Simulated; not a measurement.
# C3H8BBr: results and run times by method

C3H8BBr (SMILES BCCCBr) has 13 atoms, and is taken here as neutral and with spin multiplicity 1. A run at the CCSD(T)/def2-SVP level (128 basis functions) needed 62 s, on 2 threads of an AMD EPYC (Zen 3). Every run below took under five minutes.

Neighbour distances include: C–Br 1.97 Å, C–C 1.52 to 1.53 Å, B–C 1.55 Å, C–H 1.10 to 1.12 Å. Single points, computed with an electronic-structure code. Hardware for each run: 2 threads of an AMD EPYC (Zen 3).
- MP2 (def2-TZVPP, 284 functions; 13 frozen orbitals): 27 s; energy −2716.29859 hartree, correlation energy −0.90226 hartree
- CCSD(T) (def2-SVP, 128 functions; 13 frozen orbitals): 62 s; energy −2715.74810 hartree, correlation energy −0.82283 hartree

No cost ratio is given, since the runs differ in settings.

Another geometry was used too. Neighbour distances include: C–Br 1.96 Å, C–C 1.52 to 1.53 Å, B–C 1.57 Å, C–H 1.09 to 1.10 Å. Single point, run with an electronic-structure code. Settings: def2-SVP (128 functions); no search from other starts. r²SCAN-D4 took 5.4 s on 2 threads of an AMD EPYC (Zen 3). Result: energy −2717.59163 hartree, HOMO–LUMO gap 4.53 eV.

The CCSD(T)/def2-SVP run was launched with `dft run input.yaml --threads 2 --pin off --max-ram 5220MiB --events-out events.jsonl --progress --plain --runs-dir runs`.

Each time is the wall time of a single run on a shared host, where other jobs can slow it. The program was a development build of December 2026, and later builds may differ in speed. Unless noted, its times include a search for a lower state from other starts. Results belong to these settings; their convergence is not shown here.
